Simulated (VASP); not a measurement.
# The cost of calculations on BaScO3

The system is a crystal of composition BaScO3. A relaxation of cell and atoms at the r²SCAN level (5 atoms, 6×6×6 k mesh) needed 6.4 min in VASP, with 1 MPI rank on an AMD EPYC (Zen 5). Every run below took under ten minutes.

Starting cell: 5 atoms, space group Pm-3m, edges of 4.220 Å, angles of 90°, 15.03 Å³ per atom. Relaxations of cell and atoms, run with VASP 6.6.1. Settings: a 6×6×6 k mesh; no spin polarisation.
- LDA (plane waves to 600 eV with PAW (Ba_sv, O, Sc_sv)): 89 s with 1 MPI rank on an Intel Xeon Platinum 8481C (Sapphire Rapids); relaxed volume 13.95 Å³/atom, no gap
- PBEsol (plane waves to 600 eV with PAW (Ba_sv, O, Sc_sv)): 3.5 min with 1 MPI rank on an Intel Xeon Platinum 8259CL (Cascade Lake); relaxed volume 14.38 Å³/atom, no gap
- r²SCAN (plane waves to 660 eV with PAW (Ba_sv, O, Sc_sv)): 6.4 min with 1 MPI rank on an AMD EPYC (Zen 5); relaxed volume 14.73 Å³/atom, no gap

No ratio to LDA is drawn for r²SCAN, since the runs differ in hardware and settings. The time of r²SCAN includes a first relaxation with PBE, which took 54 s.

Each step of the r²SCAN run was launched with `mpirun -np 1 vasp_std > vasp.out`.

Each time is the wall time of a single run on a host shared with other jobs, which makes it rough. The results hold for the settings shown, and need not be converged.
